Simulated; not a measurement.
# What r²SCAN and CCSD(T) cost for AlSiH4OI

AlSiH4OI (SMILES [SiH3][O][AlH][I]) has 8 atoms, and is taken here as neutral and with spin multiplicity 1. A run at the CCSD(T)/def2-SVP level (96 basis functions) needed 13 s, on 1 thread of an Arm Neoverse V1. Every run below took under a minute.

Neighbour distances include: Al–I 2.48 Å, Si–O 1.66 Å, Al–O 1.69 Å, Si–H 1.49 Å. Single points, computed with an electronic-structure code. Settings: core potential. Each run used 1 thread of an Arm Neoverse V1.

| Method | Basis | Energy (hartree) | Correlation energy (hartree) | HOMO–LUMO gap (eV) | Dipole (D) | Wall time | Notes |
| --- | --- | --- | --- | --- | --- | --- | --- |
| PBE0 | def2-TZVPD (221 functions) | −907.15259 | – | 6.56 | 0.71 | 19 s | also forces |
| MP2 | def2-TZVPP (221 functions) | −905.85838 | −0.92927 | – | – | 10 s | 15 frozen orbitals |
| CCSD(T) | def2-SVP (96 functions) | −905.13959 | −0.50888 | – | – | 13 s | 15 frozen orbitals |

No ratio to PBE0/def2-TZVPD is drawn for MP2/def2-TZVPP or CCSD(T)/def2-SVP, since the runs differ in settings.

Another geometry was used too. Neighbour distances include: Al–I 2.51 Å, Si–O 1.65 Å, Al–O 1.66 Å, Si–H 1.46 Å. Single point, computed with an electronic-structure code. Settings: def2-SVP (96 functions); no search from other starts; core potential. r²SCAN-D4 took 3.3 s on 1 thread of an Arm Neoverse V1. Result: energy −907.18785 hartree.

The CCSD(T)/def2-SVP run was launched with `dft run input.yaml --threads 1 --pin off --max-ram 2610MiB --events-out events.jsonl --progress --plain --runs-dir runs`.

Each time is the wall time of a single run on a host shared with other jobs, which makes it rough. The times of the program are those of a development build of December 2026. Unless noted, its times include a search for a lower state from other starts. Results belong to these settings; their convergence is not shown here.
